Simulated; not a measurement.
# Timings for C2H2Al2B: HF and r²SCAN

C2H2Al2B has 7 atoms, and is taken here with a charge of −1 and with spin multiplicity 1. A run at the r²SCAN-D4/def2-SVPD level (124 basis functions) needed 2.5 s, on 2 threads of an Arm Neoverse V1. Every run below took under ten seconds.

Neighbour distances include: Al–Al 2.66 Å, Al–C 1.97 to 2.04 Å, Al–B 2.05 to 2.07 Å, C–C 1.26 Å. Single points, run with an electronic-structure code. Each one ran with 2 threads of an Arm Neoverse V1.

| Method | Basis | Energy (hartree) | Wall time | Notes |
| --- | --- | --- | --- | --- |
| r²SCAN-D4 | def2-SVPD (124 functions) | −586.66415 | 2.5 s | no search from other starts |
| HF | STO-3G (35 functions) | −577.88871 | 0.18 s |  |

No cost ratio is given, since the runs differ in settings.

The r²SCAN-D4/def2-SVPD run was launched with `dft run input.yaml --threads 2 --pin off --max-ram 4350MiB --events-out events.jsonl --progress --plain --runs-dir runs`.

Each time is the wall time of a single run on a host shared with other jobs, which makes it rough. The times of the program are those of a development build of December 2026. Unless noted, its times include a search for a lower state from other starts. The results hold for the settings shown, and need not be converged.
